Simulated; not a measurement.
# SrBrF: results and run times by method

The system is a crystal of composition SrBrF. A relaxation of cell and atoms at the r²SCAN+rVV10 level (6 atoms, 6×6×6 k mesh) took 3.4 min, on 2 threads of an Arm Neoverse N1. Every run below took under five minutes.

Starting cell: 6 atoms, space group R-3m, edges of 10.298 Å, angles of 23.8°, 26.03 Å³ per atom. Relaxation of cell and atoms, run with an electronic-structure code. Further output: fields on a grid. Settings: plane waves to 500 eV with PAW; a 6×6×6 k mesh; no spin polarisation. r²SCAN+rVV10 took 3.4 min on 2 threads of an Arm Neoverse N1. Result: relaxed volume 25.62 Å³/atom, gap 4.79 eV.

Starting cell: 6 atoms, space group R-3m, edges of 7.920 Å, angles of 33.1°, 21.95 Å³ per atom. Relaxation of cell and atoms, run with an electronic-structure code. Settings: plane waves to 420 eV with PAW; a 6×6×6 k mesh; no spin polarisation. PBEsol took 3.0 min on 2 threads of an Arm Neoverse N1. Result: relaxed volume 26.03 Å³/atom, gap 4.42 eV.

The r²SCAN+rVV10 run was launched with `dft run input.yaml --threads 2 --pin off --max-ram 2211MiB --backend cpu --events-out ev --progress --plain --runs-dir out`.

Times are wall-clock times, each measured once on a host shared with other jobs, which makes it rough. The program was a development build of December 2026, and later builds may differ in speed. Gaps are read on the k mesh, which can miss the band edges. The results hold for the settings shown, and need not be converged.
